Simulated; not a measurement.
# Timings for Si95C96N: PBEsol and HSE06

The system is a supercell of composition Si95C96N with a charge of +1 per cell. A run at the HSE06 level (192 atoms, 1×1×1 shifted k mesh) finished in 83 s, on one NVIDIA GB200 GPU and 8 threads of an Arm Neoverse V2.

Cell: 192 atoms, edges of 12.312, 15.994 and 10.076 Å, angles of 90°, 10.33 Å³ per atom. Single point with forces, populations and analysis of states, run with an electronic-structure code. Settings: plane waves to 420 eV with PAW; a 1×1×1 shifted k mesh; no spin polarisation; symmetry off. HSE06 took 83 s on one NVIDIA GB200 GPU and 8 threads of an Arm Neoverse V2. Result: gap 2.99 eV, largest force 0.098 eV/Å.

Starting cell: 192 atoms, edges of 12.312, 15.994 and 10.076 Å, angles of 90°, 10.33 Å³ per atom. Its atoms' positions may differ from those above. Relaxation of the atoms, run with an electronic-structure code. Further output: populations. Settings: plane waves to 420 eV with PAW; a 1×1×1 shifted k mesh; no spin polarisation; symmetry off. PBEsol took 9.4 s on one NVIDIA GB200 GPU and 8 threads of an Arm Neoverse V2. Result: gap 1.92 eV.

The HSE06 run was launched with `dft run in.yaml --threads 8 --pin off --max-ram 118750MiB --runs-dir r --events-out ev --progress --plain --backend cuda --devices 0, --max-vram 170GiB`.

Each time is the wall time of a single run on a host shared with other jobs, which makes it rough. Other jobs may have used the GPU too. The program was a development build of December 2026, and later builds may differ in speed. Gaps lie between the cell's highest filled and lowest empty level on the k mesh. Results belong to these settings; their convergence is not shown here.
